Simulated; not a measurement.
# The cost of calculations on C2H7Si

C2H7Si has 10 atoms, and is taken here with a charge of −1 and with spin multiplicity 1. A run at the CCSD(T)/def2-TZVPPD level (241 basis functions) took 9.9 min, on 2 threads of an Arm Neoverse V2.

Neighbour distances: Si–C 1.94 Å, C–C 1.33 Å, Si–H 1.53 to 1.61 Å, C–H 1.09 Å. Single points, computed with an electronic-structure code. Settings: def2-TZVPPD (241 functions). Each run used 2 threads of an Arm Neoverse V2.
- PBE-D4: 3.1 s; energy −369.62730 hartree
- r²SCAN-D4: 6.5 s; energy −369.81060 hartree
- B3LYP-D4: 4.4 s; energy −369.93775 hartree
- PBE0-D4: 3.7 s; energy −369.66773 hartree, HOMO–LUMO gap 4.29 eV
- ωB97M-V: 15 s; energy −369.80931 hartree
- CCSD(T) (7 frozen orbitals): 9.9 min; energy −369.26441 hartree, correlation energy −0.57447 hartree

With matching settings and hardware, r²SCAN-D4 took about 2.1 times as long as PBE-D4, ωB97M-V about 4.7 times and CCSD(T) about 190 times.

The CCSD(T) run was launched with `dft run in.yaml --threads 2 --pin off --events-out ev --progress --plain --max-ram 4352MiB`.

Times are wall-clock times, each measured once on a shared host, where other jobs can slow it. The times of the program are those of a development build of December 2026. Unless noted, its times include a search for a lower state from other starts. Results belong to these settings; their convergence is not shown here.
